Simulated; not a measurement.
# Sn5BiO2: results and run times by method

The system is a crystal of composition Sn5BiO2. A run at the r²SCAN level (8 atoms, 8×8×4 k mesh) took 47 s, on 1 thread of an Intel Xeon 6975P-C (Granite Rapids).

Cell: 8 atoms, space group P4mm, edges of 3.717, 3.717 and 14.322 Å, angles of 90°, 24.74 Å³ per atom. Single points with forces and stress, run with an electronic-structure code. Settings: no spin polarisation. Each one ran with 1 thread of an Intel Xeon 6975P-C (Granite Rapids).
- PBE (plane waves to 420 eV with PAW; 6×6×2 mesh): 11 s; no gap, pressure 0.0 GPa, largest force 0.186 eV/Å
- r²SCAN (plane waves to 500 eV with PAW; 8×8×4 mesh): 47 s; no gap, pressure −2.0 GPa, largest force 0.624 eV/Å

No cost ratio is given, since the runs differ in settings.

The r²SCAN run was launched with `dft run input.yaml --threads 1 --pin off --max-ram 2560MiB --backend cpu --events-out ev --progress --plain --runs-dir out`.

Each time is the wall time of a single run on a shared host, where other jobs can slow it. The times of the program are those of a development build of December 2026. The results hold for the settings shown, and need not be converged.
